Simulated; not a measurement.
# CH6ClN: results and run times by method

CH6ClN (SMILES CCl.N) has 9 atoms, and is taken here as neutral and with spin multiplicity 1. A run at the CCSD(T)/def2-TZVPPD level (227 basis functions) finished in 49 s, on 4 threads of an Arm Neoverse V1. Every run below took under a minute.

Neighbour distances: C–Cl 1.78 Å, N–H 1.01 Å, C–H 1.09 Å. No bond of normal length joins NH3 and CH3Cl, which come within 2.44 Å. Single points, run with an electronic-structure code. Each run used 4 threads of an Arm Neoverse V1.

| Method | Basis | Energy (hartree) | Correlation energy (hartree) | Wall time | Notes |
| --- | --- | --- | --- | --- | --- |
| BLYP-D4 | def2-TZVPPD (227 functions) | −556.68589 | – | 1.4 s |  |
| PBE-D4 | def2-TZVPPD (227 functions) | −556.41285 | – | 1.2 s |  |
| B97M-V | def2-TZVPPD (227 functions) | −556.59708 | – | 5.5 s |  |
| r²SCAN-D4 | def2-TZVPPD (227 functions) | −556.63627 | – | 2.4 s |  |
| HF | STO-3G (25 functions) | −549.18034 | – | 0.10 s |  |
| B3LYP-D4 | def2-TZVPPD (227 functions) | −556.75909 | – | 2.0 s |  |
| HSE06-D4 | def2-TZVPPD (227 functions) | −556.44789 | – | 1.9 s |  |
| ωB97M-V | def2-TZVPPD (227 functions) | −556.64543 | – | 5.0 s |  |
| B2PLYP | def2-TZVPPD (227 functions) | −556.51253 | – | 3.3 s | 7 frozen orbitals |
| MP2 | def2-QZVPPD (403 functions) | −556.04229 | −0.66016 | 11 s | 7 frozen orbitals |
| CCSD(T) | def2-TZVPPD (227 functions) | −556.04765 | −0.68228 | 49 s | 7 frozen orbitals |

At the same numerical settings on the same kind of machine, ωB97M-V/def2-TZVPPD took about 4.2 times as long as PBE-D4/def2-TZVPPD, B2PLYP/def2-TZVPPD about 2.8 times and CCSD(T)/def2-TZVPPD about 40 times. No ratio to PBE-D4/def2-TZVPPD is drawn for MP2/def2-QZVPPD, since the runs differ in settings.

The CCSD(T)/def2-TZVPPD run was launched with `dft run in.yaml --threads 4 --pin off --events-out ev --progress --plain --max-ram 9574MiB`.

Times are wall-clock times, each measured once on a shared host, where other jobs can slow it. The program was a development build of December 2026, and later builds may differ in speed. Unless noted, its times include a search for a lower state from other starts. Results belong to these settings; their convergence is not shown here.
